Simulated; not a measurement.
BPO4: results and run times by method

The system is a crystal of composition BPO4. A run at the PBE0 level (18 atoms, 6×6×2 k mesh) needed 64 s, on 6 threads of an Intel Xeon Platinum 8488C (Sapphire Rapids). Every run below took under five minutes.

Starting cell: 18 atoms, space group P3_121, edges of 4.460, 4.461 and 9.900 Å, angles of 90°, 90° and 120°, 9.48 Å³ per atom. Relaxations of cell and atoms, run with an electronic-structure code. Settings: a 6×6×2 k mesh; no spin polarisation.

Method  Basis                         Relaxed volume (Å³/atom)  Gap (eV)  Wall time  Hardware
PBE     PAW, 420 eV                   9.99                      6.99      3.8 min    1 thread, Intel Xeon at 2.5 GHz (Skylake/Cascade Lake)
r²SCAN  PAW (an earlier set), 500 eV  9.58                      8.06      24 s       6 threads, Intel Xeon Platinum 8488C (Sapphire Rapids)

No cost ratio is given, since the runs differ in hardware and settings.

Another cell: 18 atoms, space group P3_121, edges of 4.475, 4.475 and 9.938 Å, angles of 90°, 90° and 120°, 9.58 Å³ per atom. Single point with forces, stress, DOS, Bader charges, populations and fields on a grid, computed with an electronic-structure code. Settings: plane waves to 420 eV with PAW (an earlier set); a 6×6×2 k mesh; no spin polarisation. PBE0 took 64 s on 6 threads of an Intel Xeon Platinum 8488C (Sapphire Rapids). Result: gap 10.11 eV, pressure −0.9 GPa, largest force 0.160 eV/Å.

The PBE0 run was launched with:
    dft run input.yaml --threads 6 --pin off --max-ram 14336MiB --backend cpu --events-out ev --progress --plain --runs-dir out

Times are wall-clock times, each measured once on a shared host, where other jobs can slow it. The program was a development build of December 2026, and later builds may differ in speed. Gaps are read on the k mesh, which can miss the band edges. Results belong to these settings; their convergence is not shown here.
